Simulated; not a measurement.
How long does PBE0 take for HfH3O3Cl?

HfH3O3Cl has 8 atoms, and is taken here as neutral and with spin multiplicity 1. A geometry optimisation at the PBE0-D4/def2-TZVP level (188 basis functions) took 32 s, on 4 threads of an Arm Neoverse V2. Every run below took under a minute.

Neighbour distances at the start: Hf–Cl 2.25 Å, Hf–O 1.86 Å, Hf–H 2.41 to 2.46 Å, O–H 0.96 to 0.97 Å. Geometry optimisations, computed with an electronic-structure code. Settings: core potential.

Method   Basis                      Energy (hartree)  Dipole (D)  Wall time  Hardware
PBE0     def2-SVP (107 functions)   −735.25405        3.80        12 s       1 × NVIDIA H100 + 2 threads, AMD EPYC 7R13 (Zen 3)
PBE0-D4  def2-TZVP (188 functions)  −735.70377        3.72        32 s       4 threads, Arm Neoverse V2

No cost ratio is given, since the runs differ in hardware and settings.

Another geometry was used too. Neighbour distances: Hf–Cl 2.26 Å, Hf–O 1.86 Å, Hf–H 2.41 to 2.46 Å, O–H 0.96 to 0.97 Å. Single point, computed with an electronic-structure code. Settings: def2-SVP (107 functions); no search from other starts; core potential. r²SCAN-D4 took 1.1 s on 2 threads of an Intel Xeon 6975P-C (Granite Rapids). Result: energy −735.50377 hartree, HOMO–LUMO gap 6.89 eV.

The PBE0-D4/def2-TZVP run was launched with:
    dft run in.yaml --threads 4 --pin off --events-out ev --progress --plain --max-ram 10444MiB

Each time is the wall time of a single run on a host shared with other jobs, which makes it rough. Other jobs may have used the GPU too. The program was a development build of December 2026, and later builds may differ in speed. Unless noted, its times include a search for a lower state from other starts. The results hold for the settings shown, and need not be converged.
